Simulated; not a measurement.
# Timings for Rb17CdAs6: PBE and r²SCAN

The system is a supercell of composition Rb17CdAs6 with a charge of +1 per cell. A run at the r²SCAN level (24 atoms, 2×2×2 k mesh) took 2.5 min, on 1 thread of an Arm Neoverse V2.

Starting cell: 24 atoms, edges of 10.482, 10.482 and 10.730 Å, angles of 90°, 90° and 120°, 42.54 Å³ per atom. Relaxation of the atoms, computed with an electronic-structure code. Further output: populations, fields on a grid and field gradients. Settings: plane waves to 420 eV with PAW; a 2×2×2 k mesh; no spin polarisation. PBE took 5.0 min on 1 thread of an Arm Neoverse V2. Result: no gap.

Cell: 24 atoms, edges of 10.482, 10.482 and 10.730 Å, angles of 90°, 90° and 120°, 42.54 Å³ per atom. Its atoms' positions may differ from those above. Single point with forces, stress, populations and field gradients, run with an electronic-structure code. Settings: plane waves to 500 eV with PAW; a 2×2×2 k mesh; no spin polarisation. r²SCAN took 2.5 min on 1 thread of an Arm Neoverse V2. Result: no gap, largest force 0.068 eV/Å.

The r²SCAN run was launched with `dft run input.yaml --threads 1 --pin off --max-ram 3072MiB --backend cpu --events-out ev --progress --plain --runs-dir out`.

Times are wall-clock times, each measured once on a shared host, where other jobs can slow it. The times of the program are those of a development build of December 2026. The results hold for the settings shown, and need not be converged.
